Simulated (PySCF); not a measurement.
# The cost of calculations on C5H3FN2O

C5H3FN2O (SMILES O=Cc1cnc(F)nc1) has 12 atoms, and is taken here as neutral and with spin multiplicity 1. A run at the PBE0/def2-SVP level (141 basis functions) finished in 7.7 s in PySCF, on 1 thread of an Intel Xeon Platinum 8488C (Sapphire Rapids). Every run below took under a minute.

Neighbour distances include: C–F 1.32 Å, C–O 1.20 Å, C–N 1.32 Å, C–C 1.40 to 1.47 Å. NMR calculation, run with PySCF 2.14.0 (with in-house routines). Settings: pcSseg-1 (168 functions); density fitting; continuum solvent, dichloromethane. WP04 took 18 s on 1 thread of an Intel Xeon Platinum 8488C (Sapphire Rapids). Result: mean C shielding 5.5 ppm, mean H shielding 22.47 ppm, HOMO–LUMO gap 4.61 eV.

The geometry is the same as above. Single point, computed with PySCF 2.14.0 (with in-house routines). Settings: def2-SVP (141 functions); density fitting; continuum solvent, dichloromethane. PBE0 took 7.7 s on 1 thread of an Intel Xeon Platinum 8488C (Sapphire Rapids). Result: energy −476.03188 hartree, HOMO–LUMO gap 5.64 eV, dipole 2.73 D.

Each time is the wall time of a single run on a host shared with other jobs, which makes it rough. The results hold for the settings shown, and need not be converged.
